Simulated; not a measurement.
# Timings for W2H3: PBE, PBE0 and more

W2H3 has 5 atoms, and is taken here with a charge of +1 and with spin multiplicity 3, which need not be its ground state. A run at the PBE0-D4/def2-TZVP level (98 basis functions) needed 3.3 s, on 4 threads of an Arm Neoverse V2.

Neighbour distances: W–W 2.18 Å, W–H 1.71 to 1.72 Å. Single points, computed with an electronic-structure code. Settings: def2-TZVP (98 functions); unrestricted; no search from other starts; core potential. Each run used 4 threads of an Arm Neoverse V2.
- PBE-D4 (started from an earlier run): 1.7 s; energy −135.65680 hartree
- r²SCAN-D4 (started from an earlier run): 4.1 s; energy −135.63230 hartree
- PBE0-D4: 3.3 s; energy −135.53235 hartree

No ratio to PBE-D4 is drawn for r²SCAN-D4 or PBE0-D4, because of different settings or a start from an earlier run.

The PBE0-D4 run was launched with `dft run in.yaml --threads 4 --pin off --events-out ev --progress --plain --max-ram 3916MiB`.

Times are wall-clock times, each measured once on a shared host, where other jobs can slow it. The program was a development build of December 2026, and later builds may differ in speed. Results belong to these settings; their convergence is not shown here.
